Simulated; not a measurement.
# HfNH2F3 at 3 levels of theory: results, times and hardware

HfNH2F3 (SMILES [NH2][Hf]([F])([F])[F]) has 7 atoms, and is taken here as neutral and with spin multiplicity 3, which need not be its ground state. A run at the CCSD(T)/def2-SVP level (98 basis functions) needed 46 s, on 2 threads of an Arm Neoverse V2. Every run below took under a minute.

Neighbour distances: Hf–F 1.92 to 1.94 Å, Hf–N 2.40 Å, N–H 1.03 Å. Single points, computed with an electronic-structure code. Settings: unrestricted; core potential. Hardware for each run: 2 threads of an Arm Neoverse V2.

| Method | Basis | Energy (hartree) | Correlation energy (hartree) | Wall time | Notes |
| --- | --- | --- | --- | --- | --- |
| MP2 | def2-TZVPP (208 functions) | −403.02397 | −1.23812 | 7.2 s | 4 frozen orbitals |
| CCSD(T) | def2-SVP (98 functions) | −402.27274 | −0.94863 | 46 s | 4 frozen orbitals |

No cost ratio is given, since the runs differ in settings.

Another geometry was used too. Neighbour distances: Hf–F 1.91 to 1.92 Å, Hf–N 2.02 Å, N–H 1.02 Å. Single point, run with an electronic-structure code. Settings: def2-TZVPD (218 functions); unrestricted; core potential. PBE0 took 36 s on 2 threads of an Arm Neoverse V2. Result: energy −403.40149 hartree.

The CCSD(T)/def2-SVP run was launched with `dft run input.yaml --threads 2 --pin off --max-ram 5220MiB --events-out events.jsonl --progress --plain --runs-dir runs`.

Times are wall-clock times, each measured once on a shared host, where other jobs can slow it. The program was a development build of December 2026, and later builds may differ in speed. Unless noted, its times include a search for a lower state from other starts. The results hold for the settings shown, and need not be converged.
